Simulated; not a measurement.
# Timings for CNaSeSi: r²SCAN, CCSD(T) and more

CNaSeSi (SMILES [Na-]1[C]2=[Si][Se+]12) has 4 atoms, and is taken here as neutral and with spin multiplicity 2. A run at the CCSD(T)/def2-SVP level (79 basis functions) finished in 54 s, on 1 thread of an AMD EPYC (Zen 3). Every run below took under a minute.

Neighbour distances include: Si–Se 2.38 Å, Na–Se 2.97 Å, C–Se 2.08 Å, Si–C 1.79 Å. Single points, run with an electronic-structure code. Settings: unrestricted. Each one ran with 1 thread of an AMD EPYC (Zen 3).

| Method | Basis | Energy (hartree) | Correlation energy (hartree) | Dipole (D) | Wall time | Notes |
| --- | --- | --- | --- | --- | --- | --- |
| PBE0 | def2-TZVPD (172 functions) | −2890.84897 | – | 7.65 | 49 s | also forces |
| MP2 | def2-TZVPP (153 functions) | −2889.13101 | −0.67821 | – | 48 s | 16 frozen orbitals |
| CCSD(T) | def2-SVP (79 functions) | −2888.41989 | −0.47145 | – | 54 s | 16 frozen orbitals |

No ratio to PBE0/def2-TZVPD is drawn for MP2/def2-TZVPP or CCSD(T)/def2-SVP, since the runs differ in settings.

Another geometry was used too. Neighbour distances include: Si–Se 2.36 Å, Na–Se 2.65 Å, C–Se 2.01 Å, Si–C 1.81 Å. Single point, run with an electronic-structure code. Settings: def2-SVP (79 functions); unrestricted; no search from other starts. r²SCAN-D4 took 16 s on 1 thread of an AMD EPYC (Zen 3). Result: energy −2890.82162 hartree.

The CCSD(T)/def2-SVP run was launched with `dft run input.yaml --threads 1 --pin off --max-ram 2610MiB --events-out events.jsonl --progress --plain --runs-dir runs`.

Times are wall-clock times, each measured once on a host shared with other jobs, which makes it rough. The program was a development build of December 2026, and later builds may differ in speed. Unless noted, its times include a search for a lower state from other starts. Results belong to these settings; their convergence is not shown here.
